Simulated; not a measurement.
# Timings for Al10As10H30: PBE, RPA@PBE and more

Al10As10H30 has 50 atoms, and is taken here as neutral and with spin multiplicity 1. A run at the RPA@PBE/def2-SVP level (650 basis functions) needed 36 s, on one NVIDIA H100 GPU and 5 threads of an AMD EPYC 7R13 (Zen 3), building on an earlier run. Every run below took under a minute.

Neighbour distances: Al–As 2.46 to 2.56 Å, As–H 1.51 Å, Al–H 1.59 to 1.60 Å. Single points, computed with an electronic-structure code. Each run used one NVIDIA H100 GPU and 5 threads of an AMD EPYC 7R13 (Zen 3).

| Method | Basis | Energy (hartree) | Correlation energy (hartree) | HOMO–LUMO gap (eV) | Dipole (D) | Wall time | Notes |
| --- | --- | --- | --- | --- | --- | --- | --- |
| PBE-D4 | def2-SVP (650 functions) | −24793.33472 | – | 3.87 | – | 20 s | no search from other starts; density fitting; started from an earlier run |
| r²SCAN-D4 | def2-SVP (650 functions) | −24797.80404 | – | 4.29 | 4.99 | 23 s | no search from other starts; density fitting; started from an earlier run; also forces |
| HF | def2-mTZVPP (730 functions) | −24977.63791 | – | – | 5.06 | 34 s | density fitting; scalar-relativistic; also forces |
| B3LYP-D4 | 6-31G (460 functions) | −24798.38671 | – | 5.56 | – | 17 s | no search from other starts; density fitting |
| PBE0-D4 | def2-SVP (650 functions) | −24794.29421 | – | 5.57 | 4.99 | 26 s | no search from other starts; density fitting; started from an earlier run; also forces |
| PBE-QIDH | def2-SVP (650 functions) | −24789.92418 | – | – | – | 28 s | 140 frozen orbitals; no search from other starts; density fitting; started from an earlier run |
| MP2 | def2-SVP (650 functions) | −24778.68992 | −3.14653 | – | – | 23 s | 140 frozen orbitals; no search from other starts; started from an earlier run |
| RPA@PBE | def2-SVP (650 functions) | −24780.33131 | −5.08220 | – | – | 36 s | 140 frozen orbitals; no search from other starts; started from an earlier run |

No ratio to PBE-D4/def2-SVP is drawn for the higher levels, because of different settings or a start from an earlier run. A busy host probably lengthened several of these runs.

The RPA@PBE/def2-SVP run was launched with `dft run in.yaml --threads 5 --pin off --events-out ev --progress --plain --max-ram 66560MiB --backend cuda --devices 0, --max-vram 37GiB`.

Times are wall-clock times, each measured once on a host shared with other jobs, which makes it rough. Other jobs may have used the GPU too. The times of the program are those of a development build of December 2026. Unless noted, its times include a search for a lower state from other starts. Results belong to these settings; their convergence is not shown here.
